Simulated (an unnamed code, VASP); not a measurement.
# The cost of calculations on Be3GaSb3

The system is a crystal of composition Be3GaSb3. A relaxation of cell and atoms at the r²SCAN+rVV10 level (7 atoms, 4×4×4 k mesh) finished in 31 min in VASP, with 1 MPI rank on an Intel Xeon.

Starting cell: 7 atoms, space group R3m, edges of 5.112 Å, angles of 83.4°, 18.73 Å³ per atom. Relaxation of cell and atoms, computed with VASP 6.6.1. Settings: plane waves to 660 eV with PAW (Be, Ga_d, Sb); a 4×4×4 k mesh; no spin polarisation. r²SCAN+rVV10 took 31 min with 1 MPI rank on an Intel Xeon. Result: relaxed volume 19.20 Å³/atom, no gap.

The time of r²SCAN+rVV10 includes a first relaxation with PBE, which took 3.1 min.

Starting cell: 7 atoms, space group P1, edges of 5.046, 5.074 and 5.116 Å, angles of 83.2°, 83.6° and 84.9°, 18.41 Å³ per atom. Relaxation of cell and atoms, run with the unnamed code. Further output: fields on a grid. Settings: plane waves to 420 eV with PAW; a 4×4×4 k mesh; no spin polarisation; PBEsol. Result: relaxed volume 18.68 Å³/atom, no gap.

Each step of the r²SCAN+rVV10 run was launched with `mpirun -np 1 vasp_std > vasp.out`.

Times are wall-clock times, each measured once on a shared host, where other jobs can slow it. The unnamed code was a development build of December 2026. Results belong to these settings; their convergence is not shown here.
